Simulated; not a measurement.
Timings for C2H5Si2: PBE, CCSD(T) and more

C2H5Si2 has 9 atoms, and is taken here with a charge of +1 and with spin multiplicity 1. A run at the CCSD(T)/def2-TZVPP level (216 basis functions) took 75 s, on 2 threads of an Arm Neoverse V2.

Neighbour distances: Si–Si 2.37 Å, Si–C 1.68 to 1.98 Å, Si–H 1.48 Å, C–H 1.08 to 1.09 Å. Single points, computed with an electronic-structure code. Settings: def2-TZVPP (216 functions). Hardware for each run: 2 threads of an Arm Neoverse V2.

Method     Energy (hartree)  Correlation energy (hartree)  HOMO–LUMO gap (eV)  Wall time  Notes
PBE-D4     −657.48620        –                             –                   3.7 s
r²SCAN-D4  −657.78150        –                             –                   7.0 s
B3LYP-D4   −657.93146        –                             –                   4.0 s
PBE0-D4    −657.54219        –                             3.03                4.5 s
ωB97M-V    −657.79580        –                             –                   14 s
CCSD(T)    −656.80836        −0.62236                      –                   75 s       12 frozen orbitals

On like hardware and at like settings, r²SCAN-D4 took about 1.9 times as long as PBE-D4, ωB97M-V about 3.6 times and CCSD(T) about 20 times.

The CCSD(T) run was launched with:
    dft run in.yaml --threads 2 --pin off --events-out ev --progress --plain --max-ram 4352MiB

Each time is the wall time of a single run on a host shared with other jobs, which makes it rough. The times of the program are those of a development build of December 2026. Unless noted, its times include a search for a lower state from other starts. Results belong to these settings; their convergence is not shown here.
